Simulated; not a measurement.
# C9H11BO2: results and run times by method

C9H11BO2 has 23 atoms, and is taken here as neutral and with spin multiplicity 1. A run at the MP2/def2-SVP level (223 basis functions) finished in 11 s, on 4 threads of an Arm Neoverse V1, building on an earlier run. Every run below took under a minute.

Neighbour distances include: C–O 1.30 Å, B–O 1.57 Å, C–C 1.40 to 1.47 Å, B–C 1.61 Å. Single points, computed with an electronic-structure code. Settings: no search from other starts. Each run used 4 threads of an Arm Neoverse V1.

| Method | Basis | Energy (hartree) | Correlation energy (hartree) | HOMO–LUMO gap (eV) | Dipole (D) | Wall time | Notes |
| --- | --- | --- | --- | --- | --- | --- | --- |
| PBE-D4 | def2-TZVP (438 functions) | −524.50448 | – | 2.26 | 5.06 | 16 s | started from an earlier run; also forces |
| revPBE-D4 | def2-TZVP (438 functions) | −525.05867 | – | 2.27 | – | 15 s | started from an earlier run |
| r²SCAN-D4 | def2-TZVP (438 functions) | −524.84946 | – | 2.50 | – | 23 s | started from an earlier run |
| HF | def2-TZVP (438 functions) | −521.85517 | – | 9.26 | – | 24 s | started from an earlier run |
| B3LYP-D4 | 6-31G (130 functions) | −524.83778 | – | 3.60 | – | 4.4 s |  |
| PBE0-D4 | def2-TZVP (438 functions) | −524.53258 | – | 3.93 | – | 29 s | started from an earlier run |
| MP2 | def2-SVP (223 functions) | −522.92912 | −1.65244 | – | – | 11 s | 12 frozen orbitals; started from an earlier run |

No ratio to PBE-D4/def2-TZVP is drawn for the higher levels, since the runs differ in settings.

The MP2/def2-SVP run was launched with `dft run in.yaml --threads 4 --pin off --events-out ev --progress --plain --max-ram 6963MiB`.

Each time is the wall time of a single run on a shared host, where other jobs can slow it. The times of the program are those of a development build of December 2026. The results hold for the settings shown, and need not be converged.
